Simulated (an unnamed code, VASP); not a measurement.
# How long does HSE06 take for Ga8Al4As12?

The system is an interface cell of composition Ga8Al4As12. A run at the HSE06 level (24 atoms, 3×4×1 k mesh) took 18 s in the unnamed code, on one NVIDIA GB200 GPU and 8 threads of an Arm Neoverse V2.

Cell: 24 atoms, edges of 6.570, 3.989 and 20.754 Å, angles of 90°. Single point with forces, populations and analysis of states, run with the unnamed code. Settings: plane waves to 420 eV with PAW; a 3×4×1 k mesh; no spin polarisation. HSE06 took 18 s on one NVIDIA GB200 GPU and 8 threads of an Arm Neoverse V2. Result: gap 1.71 eV, largest force 0.066 eV/Å.

The cell is the same as above. Single point with forces, stress and fields on a grid, run with VASP 6.6.1. Settings: plane waves to 400 eV with PAW (Al, As, Ga_d); a 4×6×1 k mesh; no spin polarisation; PBEsol. Result: gap 0.83 eV, largest force 0.012 eV/Å.

The HSE06 run was launched with `dft run in.yaml --threads 8 --pin off --max-ram 118750MiB --runs-dir r --events-out ev --progress --plain --backend cuda --devices 0, --max-vram 170GiB`.

Times are wall-clock times, each measured once on a shared host, where other jobs can slow it. Other jobs may have used the GPU too. The times of the unnamed code are those of a development build of December 2026. Gaps lie between the cell's highest filled and lowest empty level on the k mesh. The results hold for the settings shown, and need not be converged.
